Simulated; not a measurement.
# The cost of calculations on AlBSiNH3

AlBSiNH3 has 7 atoms, and is taken here as neutral and with spin multiplicity 1. A run at the CCSD(T)/def2-TZVP level (154 basis functions) finished in 11 s, on 2 threads of an Intel Xeon 6975P-C (Granite Rapids).

Neighbour distances include: Si–N 1.74 Å, Al–N 1.91 Å, B–N 1.43 Å, Si–H 1.59 Å. Single points, computed with an electronic-structure code. Hardware for each run: 2 threads of an Intel Xeon 6975P-C (Granite Rapids).
- PBE0 (def2-TZVPD, 187 functions; also forces): 3.6 s; energy −613.03916 hartree, HOMO–LUMO gap 3.86 eV, dipole 0.57 D
- CCSD(T) (def2-TZVP, 154 functions; 12 frozen orbitals): 11 s; energy −612.31300 hartree, correlation energy −0.51876 hartree

No cost ratio is given, since the runs differ in settings.

The CCSD(T)/def2-TZVP run was launched with `dft run input.yaml --threads 2 --pin off --max-ram 4350MiB --events-out events.jsonl --progress --plain --runs-dir runs`.

Times are wall-clock times, each measured once on a host shared with other jobs, which makes it rough. The program was a development build of December 2026, and later builds may differ in speed. Unless noted, its times include a search for a lower state from other starts. The results hold for the settings shown, and need not be converged.
